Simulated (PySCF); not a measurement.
# HgH2SCl2: results and run times by method

HgH2SCl2 has 6 atoms, and is taken here as neutral and with spin multiplicity 1. A run at the TPSSh level (96 basis functions) finished in 5.3 s in PySCF, on 2 threads of an Arm Neoverse V1, building on an earlier run. Every run below took under ten seconds.

Neighbour distances: Hg–Cl 2.32 to 2.34 Å, S–H 1.36 to 1.37 Å. No bond of normal length joins HgCl2 and H2S, which come within 3.01 Å. Single points with forces, run with PySCF 2.14.0. Settings: Hg def2-SVP with ECP60, Cl def2-SVP, S def2-SVP, H def2-SVP (96 functions); density fitting; started from an earlier run. Hardware for each run: 2 threads of an Arm Neoverse V1.

| Method | Energy (hartree) | HOMO–LUMO gap (eV) | Dipole (D) | Wall time |
| --- | --- | --- | --- | --- |
| BLYP | −1472.88047 | 3.56 | 2.12 | 3.8 s |
| TPSS | −1472.95276 | 3.84 | 2.14 | 5.1 s |
| HF | −1469.86285 | 12.31 | 2.07 | 1.9 s |
| TPSSh | −1472.92833 | 4.68 | 2.12 | 5.3 s |

No ratio to BLYP is drawn for TPSS or TPSSh, because of a start from an earlier run.

The TPSSh run was launched with `OMP_NUM_THREADS=2 python run.py`.

Times are wall-clock times, each measured once on a host shared with other jobs, which makes it rough. The results hold for the settings shown, and need not be converged.
